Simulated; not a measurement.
# Si3HOF: results and run times by method

Si3HOF has 6 atoms, and is taken here as neutral and with spin multiplicity 1. A run at the r²SCAN-D4/def2-SVP level (87 basis functions) took 2.0 s, on 1 thread of an Intel Xeon 6975P-C (Granite Rapids).

Neighbour distances: Si–Si 2.39 Å, Si–F 1.68 Å, Si–O 1.67 to 1.68 Å, Si–H 1.48 Å. Single points, run with an electronic-structure code. Hardware for each run: 1 thread of an Intel Xeon 6975P-C (Granite Rapids).

| Method | Basis | Energy (hartree) | HOMO–LUMO gap (eV) | Wall time | Notes |
| --- | --- | --- | --- | --- | --- |
| r²SCAN-D4 | def2-SVP (87 functions) | −1043.57217 | 1.12 | 2.0 s | no search from other starts |
| HF | STO-3G (38 functions) | −1029.20620 | – | 0.22 s |  |

No cost ratio is given, since the runs differ in settings.

The r²SCAN-D4/def2-SVP run was launched with `dft run input.yaml --threads 1 --pin off --max-ram 2610MiB --events-out events.jsonl --progress --plain --runs-dir runs`.

Each time is the wall time of a single run on a shared host, where other jobs can slow it. The program was a development build of December 2026, and later builds may differ in speed. Unless noted, its times include a search for a lower state from other starts. The results hold for the settings shown, and need not be converged.
